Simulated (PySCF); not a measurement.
# How long does PBE0 take for C4H12BO?

C4H12BO (SMILES CCC[BH2-]OC) has 18 atoms, and is taken here with a charge of −1 and with spin multiplicity 1. An NMR calculation at the PBE0/pcSseg-1 level (162 basis functions) took 20 s in PySCF, on 1 thread of an Arm Neoverse V2.

Neighbour distances include: C–O 1.37 Å, B–O 1.53 Å, C–C 1.52 to 1.53 Å, B–C 1.66 Å. NMR calculations, run with PySCF 2.14.0 (with in-house routines). Settings: density fitting.
- revPBE (def2-TZVP, 258 functions; also field gradients and a triplet excitation): 60 s on 1 thread of an Arm Neoverse V1; mean C shielding 149.5 ppm, mean H shielding 29.98 ppm, HOMO–LUMO gap 3.97 eV
- CAM-B3LYP (pcSseg-1, 162 functions): 18 s on 1 thread of an Arm Neoverse V2; mean C shielding 149.8 ppm, mean H shielding 30.04 ppm, HOMO–LUMO gap 8.62 eV
- PBE0 (pcSseg-1, 162 functions; also field gradients and fields on a grid): 20 s on 1 thread of an Arm Neoverse V2; mean C shielding 152.0 ppm, mean H shielding 29.96 ppm, HOMO–LUMO gap 6.41 eV

No ratio to revPBE/def2-TZVP is drawn for CAM-B3LYP/pcSseg-1 or PBE0/pcSseg-1, since the runs differ in hardware and settings.

Each time is the wall time of a single run on a host shared with other jobs, which makes it rough. Results belong to these settings; their convergence is not shown here.
